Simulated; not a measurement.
# Timings for In15P15Te: PBE, HSE06 and more

The system is a supercell of composition In15P15Te with a charge of −1 per cell. A run at the HSE06 level (31 atoms, 1×1×1 shifted k mesh) needed 51 s, on 8 threads of an AMD EPYC 9R45 (Zen 5), building on an earlier run.

Cell: 31 atoms, edges of 10.233 Å, angles of 109.5°, 26.61 Å³ per atom. Single points with forces, run with an electronic-structure code. Settings: a 1×1×1 shifted k mesh; spin-polarised; total moment held.

| Method | Basis | Gap (eV) | Largest force (eV/Å) | Net moment (μB) | Wall time | Hardware | Notes |
| --- | --- | --- | --- | --- | --- | --- | --- |
| PBE | PAW (an earlier set), 550 eV | 0.10 | 0.018 | 1.00 | 5.7 s | 8 threads, AMD EPYC 9R45 (Zen 5) |  |
| r²SCAN | PAW (an earlier set), 500 eV | 0.23 | 0.252 | 1.00 | 9.4 s | 8 threads, AMD EPYC 9R45 (Zen 5) |  |
| HSE06 | PAW (an earlier set), 420 eV | – | 0.278 | – | 51 s | 8 threads, AMD EPYC 9R45 (Zen 5) | started from an earlier run; also populations, field gradients and analysis of states |
| HSE06 | PAW (an earlier set), 420 eV | – | 0.278 | – | 43 s | 1 × NVIDIA H100 + 2 threads, AMD EPYC 7R13 (Zen 3) | started from an earlier run; also populations, field gradients and analysis of states |

No ratio to PBE is drawn for r²SCAN, HSE06 (CPU) or HSE06 (GPU), since the runs differ in hardware or settings. At one k point in this cell, the results of HSE06 (CPU) and HSE06 (GPU) may be off.

The HSE06 (CPU) run was launched with `dft run input.yaml --threads 8 --pin off --max-ram 19783MiB --backend cpu --events-out ev --progress --plain --runs-dir out`.

Each time is the wall time of a single run on a host shared with other jobs, which makes it rough. Other jobs may have used the GPU too. The program was a development build of December 2026, and later builds may differ in speed. With spin, its times can include a search for a lower state. Gaps lie between the cell's highest filled and lowest empty level on the k mesh. The 1×1×1 mesh is coarse, and a denser one would cost more. Results belong to these settings; their convergence is not shown here.
